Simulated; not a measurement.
How long does CCSD(T) take for C6H15Sn?

C6H15Sn has 22 atoms, and is taken here as neutral and with spin multiplicity 2. A run at the CCSD(T)/def2-TZVPP level took 3.4 min, on one NVIDIA H100 GPU and 4 threads of an AMD EPYC 7R13 (Zen 3). Every run below took under five minutes.

Neighbour distances: Sn–C 2.20 Å, C–C 1.52 Å, C–H 1.10 Å. Single points, computed with an electronic-structure code. Settings: def2-TZVPP; unrestricted; core potential. Each one ran with one NVIDIA H100 GPU and 4 threads of an AMD EPYC 7R13 (Zen 3).

Method     Energy (hartree)  Dipole (D)  Wall time  Notes
LDA        −449.39646        0.63        2.7 s      also forces
PBE-D4     −451.68864        0.54        2.7 s      also forces
B97M-V     −452.02376        0.37        4.8 s      also forces
r²SCAN-D4  −451.95364        0.47        3.7 s      also forces
B3LYP-D4   −452.13914        0.37        2.5 s      also forces
PBE0-D4    −451.74294        0.42        2.5 s      also forces
ωB97M-V    −451.81946        0.27        4.4 s      also forces
B2PLYP     −451.57206        –           3.6 s
MP2        −450.72808        –           2.2 s
CCSD(T)    −450.85080        –           3.4 min

No ratio to PBE-D4 is drawn for the higher levels, because of different settings or searches for a lower state.

Each time is the wall time of a single run on a shared host, where other jobs can slow it. Other jobs may have used the GPU too. The program was a development build of December 2026, and later builds may differ in speed. Unless noted, its times include a search for a lower state from other starts. The results hold for the settings shown, and need not be converged.
